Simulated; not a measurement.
The cost of calculations on AgGeH4SO

AgGeH4SO has 8 atoms, and is taken here with a charge of +1 and with spin multiplicity 1. A run at the r²SCAN-D4/def2-SVP level (115 basis functions) needed 2.6 s, on 2 threads of an Arm Neoverse V2.

Neighbour distances include: Ag–S 2.52 Å, Ag–O 2.58 Å, Ge–S 2.33 Å, Ge–O 1.81 Å. No bond of normal length joins AgGeH3SO and H, which come within 0.89 Å. Single points, run with an electronic-structure code. Hardware for each run: 2 threads of an Arm Neoverse V2.

Method     Basis                     Energy (hartree)  Wall time  Notes
r²SCAN-D4  def2-SVP (115 functions)  −2699.10558       2.6 s      no search from other starts; core potential
HF         STO-3G (63 functions)     −7667.46999       1.2 s

No cost ratio is given, since the runs differ in settings.

The r²SCAN-D4/def2-SVP run was launched with:
    dft run input.yaml --threads 2 --pin off --max-ram 4350MiB --events-out events.jsonl --progress --plain --runs-dir runs

Times are wall-clock times, each measured once on a host shared with other jobs, which makes it rough. The program was a development build of December 2026, and later builds may differ in speed. Unless noted, its times include a search for a lower state from other starts. Results belong to these settings; their convergence is not shown here.
